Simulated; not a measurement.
# What PBE and r²SCAN cost for Sc2Au

The system is a crystal of composition Sc2Au. A relaxation of cell and atoms at the r²SCAN level (3 atoms, 6×6×6 k mesh) finished in 20 s, on 1 thread of a virtual AMD Turin (Zen 5).

Starting cell: 3 atoms, space group Fm-3m, edges of 4.476 Å, angles of 60°, 21.14 Å³ per atom. Relaxations of cell and atoms, computed with an electronic-structure code. Settings: a 6×6×6 k mesh; no spin polarisation.

| Method | Basis | Relaxed volume (Å³/atom) | Gap (eV) | Wall time | Hardware |
| --- | --- | --- | --- | --- | --- |
| PBE | PAW, 420 eV | 24.09 | none | 6.4 s | 1 thread, Arm Neoverse V2 |
| r²SCAN | PAW, 500 eV | 23.64 | none | 20 s | 1 thread, virtual AMD Turin (Zen 5) |

No ratio is drawn from the two times, since the runs differ in hardware and settings.

The r²SCAN run was launched with `dft run input.yaml --threads 1 --pin off --max-ram 3072MiB --backend cpu --events-out ev --progress --plain --runs-dir out`.

Each time is the wall time of a single run on a shared host, where other jobs can slow it. The program was a development build of December 2026, and later builds may differ in speed. Results belong to these settings; their convergence is not shown here.
